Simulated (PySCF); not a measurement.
# Timings for C8H6ClF: OPBE and PBE0

C8H6ClF has 16 atoms, and is taken here as neutral and with spin multiplicity 1. An NMR calculation at the PBE0/pcSseg-1 level (207 basis functions) finished in 32 s in PySCF, on 1 thread of an Arm Neoverse V2. Every run below took under a minute.

Neighbour distances: C–Cl 1.72 Å, C–F 1.35 Å, C–C 1.34 to 1.56 Å, C–H 1.09 to 1.10 Å. NMR calculations, run with PySCF 2.14.0 (with in-house routines). Settings: pcSseg-1 (207 functions); density fitting; continuum solvent, dimethylsulfoxide. Hardware for each run: 1 thread of an Arm Neoverse V2.

| Method | Mean C shielding (ppm) | Mean H shielding (ppm) | HOMO–LUMO gap (eV) | Wall time |
| --- | --- | --- | --- | --- |
| OPBE | 87.5 | 26.56 | 4.38 | 27 s |
| PBE0 | 82.0 | 26.60 | 6.38 | 32 s |

At the same numerical settings on the same kind of machine, PBE0 took about 1.2 times as long as OPBE.

Times are wall-clock times, each measured once on a host shared with other jobs, which makes it rough. Results belong to these settings; their convergence is not shown here.
